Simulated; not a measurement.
# What PBE and CCSD(T) cost for C2Si3

C2Si3 has 5 atoms, and is taken here as neutral and with spin multiplicity 1. A run at the CCSD(T)/def2-TZVPP level (188 basis functions) took 14 s, on 4 threads of an Intel Xeon at 2.8 GHz, building on an earlier run. Every run below took under a minute.

Neighbour distances: Si–Si 2.42 Å, Si–C 1.83 to 1.85 Å, C–C 1.48 Å. Single points, computed with an electronic-structure code. Settings: no search from other starts; started from an earlier run. Each run used 4 threads of an Intel Xeon at 2.8 GHz.

| Method | Basis | Energy (hartree) | Correlation energy (hartree) | HOMO–LUMO gap (eV) | Dipole (D) | Wall time | Notes |
| --- | --- | --- | --- | --- | --- | --- | --- |
| PBE-D4 | def2-TZVP (173 functions) | −944.04873 | – | 1.15 | 0.21 | 1.2 s | also forces |
| r²SCAN-D4 | def2-TZVP (173 functions) | −944.43719 | – | 1.36 | – | 2.1 s |  |
| HF | def2-TZVP (173 functions) | −942.38742 | – | 7.57 | – | 0.85 s |  |
| BHLYP-D4 | def2-TZVP (173 functions) | −944.51753 | – | 4.38 | – | 1.9 s |  |
| PBE0-D4 | def2-TZVP (173 functions) | −944.11468 | – | 2.77 | – | 1.4 s |  |
| CCSD(T) | def2-TZVPP (188 functions) | −943.05207 | −0.66441 | – | – | 14 s | 17 frozen orbitals |

No ratio to PBE-D4/def2-TZVP is drawn for the higher levels, since the runs differ in settings.

The CCSD(T)/def2-TZVPP run was launched with `dft run in.yaml --threads 4 --pin off --events-out ev --progress --plain --max-ram 4787MiB`.

Times are wall-clock times, each measured once on a shared host, where other jobs can slow it. The times of the program are those of a development build of December 2026. The results hold for the settings shown, and need not be converged.
